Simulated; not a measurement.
# CHNSi2 at 2 levels of theory: results, times and hardware

CHNSi2 (SMILES C#[Si][Si]#N) has 5 atoms, and is taken here as neutral and with spin multiplicity 1. A run at the r²SCAN-D4/def2-SVP level (69 basis functions) took 1.1 s, on 1 thread of an Intel Xeon 6975P-C (Granite Rapids). Every run below took under ten seconds.

Neighbour distances: Si–Si 2.24 Å, Si–N 1.57 Å, Si–C 1.71 Å, C–H 1.09 Å. Single points, run with an electronic-structure code. Hardware for each run: 1 thread of an Intel Xeon 6975P-C (Granite Rapids).

| Method | Basis | Energy (hartree) | HOMO–LUMO gap (eV) | Wall time | Notes |
| --- | --- | --- | --- | --- | --- |
| r²SCAN-D4 | def2-SVP (69 functions) | −671.81700 | 2.02 | 1.1 s | no search from other starts |
| HF | STO-3G (29 functions) | −662.51899 | – | 0.14 s |  |

No cost ratio is given, since the runs differ in settings.

The r²SCAN-D4/def2-SVP run was launched with `dft run input.yaml --threads 1 --pin off --max-ram 2610MiB --events-out events.jsonl --progress --plain --runs-dir runs`.

Each time is the wall time of a single run on a shared host, where other jobs can slow it. The program was a development build of December 2026, and later builds may differ in speed. Unless noted, its times include a search for a lower state from other starts. Results belong to these settings; their convergence is not shown here.
